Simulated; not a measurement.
# The cost of calculations on SbSI

The system is a crystal of composition SbSI. A run at the G₀W₀@PBEsol level (12 atoms, 2×4×2 k mesh) finished in 46 s, on one NVIDIA H100 GPU and 2 threads of an AMD EPYC 7R13 (Zen 3).

Cell: 12 atoms, space group Pnma, edges of 8.490, 4.160 and 10.100 Å, angles of 90°, 29.73 Å³ per atom. Single points, computed with an electronic-structure code. Settings: no spin polarisation.

| Method | Basis | k mesh | Gap (eV) | Pressure (GPa) | Largest force (eV/Å) | Wall time | Hardware | Notes |
| --- | --- | --- | --- | --- | --- | --- | --- | --- |
| PBE-D3(BJ) | PAW, 420 eV | 2×4×2 | 1.59 | −2.0 | 1.006 | 11 s | 2 threads, Arm Neoverse V1 | also forces and stress |
| r²SCAN | PAW, 500 eV | 4×6×4 | 1.87 | −0.9 | 1.235 | 28 s | 1 × NVIDIA H100 + 2 threads, AMD EPYC 7R13 (Zen 3) | also forces, stress and bands on a path |
| HSE06 | PAW, 420 eV | 2×4×2 | 2.25 | −1.8 | 1.368 | 95 s | 1 × NVIDIA H100 + 2 threads, AMD EPYC 7R13 (Zen 3) | also forces, stress, bands on a path and fields on a grid |
| PBE0 | PAW, 420 eV | 2×4×2 | 2.89 | −1.8 | 1.390 | 2.5 min | 1 × NVIDIA H100 + 2 threads, AMD EPYC 7R13 (Zen 3) | also forces, stress and bands on a path |
| G₀W₀@PBEsol | PAW, 420 eV | 2×4×2 | 2.15 | – | – | 46 s | 1 × NVIDIA H100 + 2 threads, AMD EPYC 7R13 (Zen 3) | 691 empty bands; screening to 90 eV; contour deformation |

No ratio to PBE-D3(BJ) is drawn for the higher levels, since the runs differ in hardware and settings. The gap is 0.66 eV wider with HSE06 than with PBE-D3(BJ). The 2.15 eV of G₀W₀@PBEsol is a quasiparticle gap; its starting point has 1.51 eV. The forces show that the atoms are well away from equilibrium.

Starting cell: 12 atoms, space group Pnma, edges of 8.443, 10.121 and 4.060 Å, angles of 90°, 28.92 Å³ per atom. Relaxations of cell and atoms, run with an electronic-structure code. Settings: a 4×2×6 k mesh; no spin polarisation. Each one ran with 4 threads of an Arm Neoverse V1.

| Method | Basis | Relaxed volume (Å³/atom) | Gap (eV) | Wall time | Notes |
| --- | --- | --- | --- | --- | --- |
| PBE-D4 | PAW, 420 eV | 28.83 | 1.61 | 82 s | also fields on a grid |
| r²SCAN+rVV10 | PAW, 500 eV | 30.07 | 1.90 | 4.5 min |  |

No cost ratio is given, since the runs differ in settings.

The r²SCAN+rVV10 run was launched with `dft run input.yaml --threads 4 --pin off --max-ram 7372MiB --backend cpu --events-out ev --progress --plain --runs-dir out`.

Each time is the wall time of a single run on a host shared with other jobs, which makes it rough. Other jobs may have used the GPU too. The times of the program are those of a development build of December 2026. Gaps are read on the k mesh, which can miss the band edges. Results belong to these settings; their convergence is not shown here.
